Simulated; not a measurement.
# The cost of calculations on CH3ClSi2

CH3ClSi2 (SMILES C=[Si]([SiH])Cl) has 7 atoms, and is taken here as neutral and with spin multiplicity 1. A run at the r²SCAN-D4/def2-SVP level (83 basis functions) needed 1.6 s, on 2 threads of an Arm Neoverse V2. Every run below took under ten seconds.

Neighbour distances include: Si–Cl 2.18 Å, Si–Si 2.26 Å, Si–C 1.77 Å, Si–H 1.51 Å. Single points, computed with an electronic-structure code. Each one ran with 2 threads of an Arm Neoverse V2.
- r²SCAN-D4 (def2-SVP, 83 functions; no search from other starts): 1.6 s; energy −1078.55700 hartree
- HF (STO-3G, 35 functions): 0.12 s; energy −1064.82085 hartree

No ratio is drawn from the two times, since the runs differ in settings.

The r²SCAN-D4/def2-SVP run was launched with `dft run input.yaml --threads 2 --pin off --max-ram 4350MiB --events-out events.jsonl --progress --plain --runs-dir runs`.

Each time is the wall time of a single run on a shared host, where other jobs can slow it. The times of the program are those of a development build of December 2026. Unless noted, its times include a search for a lower state from other starts. The results hold for the settings shown, and need not be converged.
